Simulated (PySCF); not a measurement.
# What BLYP and PBE0 cost for C3H11NOSi2

C3H11NOSi2 (SMILES CO[SiH2]C=C[SiH2]N) has 18 atoms, and is taken here as neutral and with spin multiplicity 1. An NMR calculation at the PBE0/pcSseg-1 level (188 basis functions) needed 20 s in PySCF, on 1 thread of an AMD EPYC 9R45 (Zen 5). Every run below took under five minutes.

Neighbour distances include: Si–O 1.63 Å, Si–N 1.73 Å, Si–C 1.88 to 1.89 Å, C–O 1.39 Å. NMR calculations with field gradients, run with PySCF 2.14.0 (with in-house routines). Settings: density fitting. Each one ran with 1 thread of an AMD EPYC 9R45 (Zen 5).
- BLYP (ANO-RCC-VDZP, 161 functions): 1.7 min; mean C shielding 63.2 ppm, mean H shielding 27.55 ppm, HOMO–LUMO gap 3.94 eV
- PBE0 (pcSseg-1, 188 functions): 20 s; mean C shielding 62.3 ppm, mean H shielding 27.52 ppm, HOMO–LUMO gap 6.22 eV

No ratio is drawn from the two times, since the runs differ in settings.

Times are wall-clock times, each measured once on a shared host, where other jobs can slow it. Results belong to these settings; their convergence is not shown here.
